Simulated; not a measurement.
# How long does B2GP-PLYP take for CH5NSSi?

CH5NSSi (SMILES N=C([SiH3])S) has 9 atoms, and is taken here as neutral and with spin multiplicity 3, which need not be its ground state. A run at the B2GP-PLYP/6-31++G** level (110 basis functions) needed 62 s, on 2 threads of an AMD EPYC 7B13 (Zen 3).

Neighbour distances include: C–S 1.78 Å, Si–C 1.89 Å, C–N 1.27 Å, S–H 1.34 Å. Single points, run with an electronic-structure code. Settings: unrestricted. Each one ran with 2 threads of an AMD EPYC 7B13 (Zen 3).
- r²SCAN50-D3(BJ) (aug-cc-pVDZ, 145 functions): 35 s; energy −783.24213 hartree
- B2GP-PLYP (6-31++G**, 110 functions; 12 frozen orbitals; also forces): 62 s; energy −782.84082 hartree

No ratio is drawn from the two times, since the runs differ in settings.

The B2GP-PLYP/6-31++G** run was launched with `dft run in.yaml --threads 2 --pin off --events-out ev --progress --plain --max-ram 4352MiB`.

Times are wall-clock times, each measured once on a shared host, where other jobs can slow it. The program was a development build of December 2026, and later builds may differ in speed. Unless noted, its times include a search for a lower state from other starts. The results hold for the settings shown, and need not be converged.
